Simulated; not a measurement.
# How long does r²SCAN take for C5H7FN2Si?

C5H7FN2Si (SMILES FC=C[SiH2]n1ccnc1) has 16 atoms, and is taken here as neutral and with spin multiplicity 1. A run at the r²SCAN-D4/def2-SVP level (165 basis functions) finished in 2.5 s, on 4 threads of an Arm Neoverse V1. Every run below took under ten seconds.

Neighbour distances include: Si–N 1.75 Å, Si–C 1.89 Å, C–F 1.34 Å, C–N 1.29 to 1.38 Å. Single points, computed with an electronic-structure code. Each run used 4 threads of an Arm Neoverse V1.
- r²SCAN-D4 (def2-SVP, 165 functions; no search from other starts): 2.5 s; energy −692.93829 hartree
- HF (STO-3G, 56 functions): 0.26 s; energy −682.20346 hartree

No cost ratio is given, since the runs differ in settings.

The r²SCAN-D4/def2-SVP run was launched with `dft run input.yaml --threads 4 --pin off --max-ram 7830MiB --events-out events.jsonl --progress --plain --runs-dir runs`.

Each time is the wall time of a single run on a shared host, where other jobs can slow it. The program was a development build of December 2026, and later builds may differ in speed. Unless noted, its times include a search for a lower state from other starts. Results belong to these settings; their convergence is not shown here.
